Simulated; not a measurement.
# Timings for CH7LiOSi2: HF and r²SCAN

CH7LiOSi2 has 12 atoms, and is taken here as neutral and with spin multiplicity 1. A run at the r²SCAN-D4/def2-SVP level (108 basis functions) finished in 4.8 s, on 2 threads of an Intel Xeon at 2.7 GHz.

Neighbour distances include: Si–O 1.63 Å, Si–C 1.89 to 1.90 Å, Li–Si 2.51 to 2.71 Å, Li–C 2.41 Å. Single points, run with an electronic-structure code. Each one ran with 2 threads of an Intel Xeon at 2.7 GHz.
- r²SCAN-D4 (def2-SVP, 108 functions; no search from other starts): 4.8 s; energy −703.56503 hartree
- HF (STO-3G, 40 functions): 0.30 s; energy −693.80264 hartree

No ratio is drawn from the two times, since the runs differ in settings.

The r²SCAN-D4/def2-SVP run was launched with `dft run input.yaml --threads 2 --pin off --max-ram 4350MiB --events-out events.jsonl --progress --plain --runs-dir runs`.

Each time is the wall time of a single run on a shared host, where other jobs can slow it. The times of the program are those of a development build of December 2026. Unless noted, its times include a search for a lower state from other starts. The results hold for the settings shown, and need not be converged.
